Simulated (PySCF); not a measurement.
# How long does PBE0 take for C9H13BO2?

C9H13BO2 (SMILES CC(C)(C)C#CC1=CC=[O+][BH2-]O1) has 25 atoms, and is taken here as neutral and with spin multiplicity 1. An NMR calculation at the PBE0/pcSseg-1 level (269 basis functions) finished in 42 s in PySCF, on 2 threads of an AMD EPYC 7B13 (Zen 3). Every run below took under a minute.

Neighbour distances include: C–O 1.27 to 1.28 Å, B–O 1.53 Å, C–C 1.22 to 1.54 Å, C–H 1.09 to 1.10 Å. NMR calculations, run with PySCF 2.14.0 (with in-house routines). Settings: pcSseg-1 (269 functions); density fitting. Hardware for each run: 2 threads of an AMD EPYC 7B13 (Zen 3).

| Method | Mean C shielding (ppm) | Mean H shielding (ppm) | HOMO–LUMO gap (eV) | Wall time | Notes |
| --- | --- | --- | --- | --- | --- |
| PBE0 | 95.6 | 28.77 | 4.40 | 42 s | also field gradients and a triplet excitation |
| mPW1PW91 | 94.8 | 28.83 | 4.42 | 36 s |  |

No ratio is drawn from the two times, since the runs differ in settings.

Each time is the wall time of a single run on a host shared with other jobs, which makes it rough. The results hold for the settings shown, and need not be converged.
